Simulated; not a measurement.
What HF and r²SCAN cost for Sn2SiH2ClF

Sn2SiH2ClF has 7 atoms, and is taken here as neutral and with spin multiplicity 1. A run at the r²SCAN-D4/def2-SVP level (112 basis functions) took 1.3 s, on 2 threads of an Intel Xeon 6975P-C (Granite Rapids). Every run below took under ten seconds.

Neighbour distances include: Sn–Sn 2.83 Å, Sn–Cl 2.43 to 2.76 Å, Sn–Si 2.64 Å, Si–F 1.65 Å. Single points, computed with an electronic-structure code. Each one ran with 2 threads of an Intel Xeon 6975P-C (Granite Rapids).

Method     Basis                     Energy (hartree)  HOMO–LUMO gap (eV)  Wall time  Notes
r²SCAN-D4  def2-SVP (112 functions)  −1279.20125       1.53                1.3 s      no search from other starts; core potential
HF         STO-3G (79 functions)     −12766.04366      –                   1.0 s

No cost ratio is given, since the runs differ in settings.

The r²SCAN-D4/def2-SVP run was launched with:
    dft run input.yaml --threads 2 --pin off --max-ram 4350MiB --events-out events.jsonl --progress --plain --runs-dir runs

Each time is the wall time of a single run on a shared host, where other jobs can slow it. The program was a development build of December 2026, and later builds may differ in speed. Unless noted, its times include a search for a lower state from other starts. The results hold for the settings shown, and need not be converged.
